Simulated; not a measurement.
# GeS3: results and run times by method

GeS3 has 4 atoms, and is taken here with a charge of −1 and with spin multiplicity 2. A run at the CCSD(T)/def2-SVPD level (119 basis functions) needed 25 s, on 4 threads of an Arm Neoverse V1, building on an earlier run. Every run below took under a minute.

Neighbour distances: Ge–S 2.09 to 2.51 Å, S–S 1.99 Å. Single points, run with an electronic-structure code. Settings: unrestricted; no search from other starts; started from an earlier run. Each run used 4 threads of an Arm Neoverse V1.

| Method | Basis | Energy (hartree) | Correlation energy (hartree) | Wall time | Notes |
| --- | --- | --- | --- | --- | --- |
| PBE-D4 | def2-TZVPD (192 functions) | −3270.93946 | – | 8.0 s | also forces |
| r²SCAN-D4 | def2-TZVPD (192 functions) | −3271.65687 | – | 18 s |  |
| BHLYP-D4 | def2-TZVPD (192 functions) | −3271.71996 | – | 15 s |  |
| PBE0-D4 | def2-TZVPD (192 functions) | −3271.07100 | – | 14 s |  |
| ωB97X-V | def2-TZVPD (192 functions) | −3271.35262 | – | 32 s |  |
| CCSD(T) | def2-SVPD (119 functions) | −3268.11136 | −0.67874 | 25 s | 24 frozen orbitals |

No ratio to PBE-D4/def2-TZVPD is drawn for the higher levels, since the runs differ in settings.

The CCSD(T)/def2-SVPD run was launched with `dft run in.yaml --threads 4 --pin off --events-out ev --progress --plain --max-ram 3916MiB`.

Times are wall-clock times, each measured once on a host shared with other jobs, which makes it rough. The program was a development build of December 2026, and later builds may differ in speed. The results hold for the settings shown, and need not be converged.
